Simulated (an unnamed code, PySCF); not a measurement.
# GeN2H4Cl2: results and run times by method

GeN2H4Cl2 (SMILES [NH2][Ge]([NH2])([Cl])[Cl]) has 9 atoms, and is taken here as neutral and with spin multiplicity 1. A run at the CCSD(T)/def2-TZVPP level (250 basis functions) took 4.6 min in the unnamed code, on 4 threads of an Arm Neoverse V1.

Neighbour distances: Ge–Cl 2.15 Å, Ge–N 1.80 Å, N–H 1.01 Å. Single points, run with the unnamed code. Each one ran with 4 threads of an Arm Neoverse V1.

| Method | Basis | Energy (hartree) | Correlation energy (hartree) | HOMO–LUMO gap (eV) | Dipole (D) | Wall time | Notes |
| --- | --- | --- | --- | --- | --- | --- | --- |
| BLYP-D4 | def2-TZVPP (250 functions) | −3109.55620 | – | 5.16 | – | 2.6 s |  |
| revPBE-D4 | def2-TZVPP (250 functions) | −3109.18482 | – | 5.31 | – | 2.5 s |  |
| B97M-V | def2-TZVPP (250 functions) | −3108.88610 | – | 6.05 | – | 11 s |  |
| r²SCAN-D4 | def2-TZVPP (250 functions) | −3109.40550 | – | 5.93 | 1.91 | 6.5 s | also forces |
| HSE06-D4 | def2-TZVPP (250 functions) | −3108.82791 | – | 6.97 | – | 4.9 s |  |
| LC-ωPBE | def2-TZVPP (250 functions) | −3108.94163 | – | 12.93 | – | 3.3 s |  |
| PBE0-D4 | def2-TZVPP (250 functions) | −3108.84852 | – | 7.75 | – | 4.6 s |  |
| B2PLYP | def2-TZVPP (250 functions) | −3108.81891 | – | – | – | 7.5 s | 21 frozen orbitals |
| MP2 | def2-QZVPP (463 functions) | −3107.27458 | −1.38835 | – | – | 28 s | 21 frozen orbitals |
| RPA@PBE | def2-TZVPP (250 functions) | −3107.40200 | −1.66164 | – | – | 6.0 s | 21 frozen orbitals |
| CCSD(T) | def2-TZVPP (250 functions) | −3106.95175 | −1.13816 | – | – | 4.6 min | 21 frozen orbitals |

On like hardware and at like settings, B2PLYP/def2-TZVPP took about 2.9 times as long as BLYP-D4/def2-TZVPP, RPA@PBE/def2-TZVPP about 2.3 times and CCSD(T)/def2-TZVPP about 110 times. No ratio to BLYP-D4/def2-TZVPP is drawn for r²SCAN-D4/def2-TZVPP or MP2/def2-QZVPP, since the runs differ in settings.

The geometry is the same as above. Single points with forces, run with PySCF 2.14.0. Each run used 1 thread of an Intel Xeon at 2.5 GHz (Skylake/Cascade Lake).

| Method | Basis | Energy (hartree) | HOMO–LUMO gap (eV) | Dipole (D) |
| --- | --- | --- | --- | --- |
| BP86 | 6-31G** (116 functions) | −3109.46754 | 5.15 | 2.22 |
| HF | def2-SVP (116 functions) | −3105.09021 | 15.53 | 1.81 |
| PBE0 | def2-SVP (116 functions) | −3108.12032 | 7.93 | 1.91 |

The CCSD(T)/def2-TZVPP run was launched with `dft run in.yaml --threads 4 --pin off --events-out ev --progress --plain --max-ram 10444MiB`.

Each time is the wall time of a single run on a shared host, where other jobs can slow it. The times of the unnamed code are those of a development build of December 2026. Unless noted, its times include a search for a lower state from other starts. The results hold for the settings shown, and need not be converged.
